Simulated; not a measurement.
BSiHOCl: results and run times by method

BSiHOCl (SMILES [SiH]O[B+]Cl) has 5 atoms, and is taken here with a charge of +1 and with spin multiplicity 3, which need not be its ground state. A run at the r²SCAN-D4/def2-SVP level (69 basis functions) took 1.4 s, on 1 thread of an Intel Xeon 6975P-C (Granite Rapids). Every run below took under ten seconds.

Neighbour distances: B–Cl 1.60 Å, Si–O 1.68 Å, B–O 1.24 Å, Si–H 1.46 Å. Single points, run with an electronic-structure code. Settings: unrestricted. Each one ran with 1 thread of an Intel Xeon 6975P-C (Granite Rapids).

Method     Basis                    Energy (hartree)  Wall time  Notes
r²SCAN-D4  def2-SVP (69 functions)  −849.65341        1.4 s      no search from other starts
HF         STO-3G (29 functions)    −838.80057        0.24 s

No cost ratio is given, since the runs differ in settings.

The r²SCAN-D4/def2-SVP run was launched with:
    dft run input.yaml --threads 1 --pin off --max-ram 2610MiB --events-out events.jsonl --progress --plain --runs-dir runs

Each time is the wall time of a single run on a shared host, where other jobs can slow it. The times of the program are those of a development build of December 2026. Unless noted, its times include a search for a lower state from other starts. The results hold for the settings shown, and need not be converged.
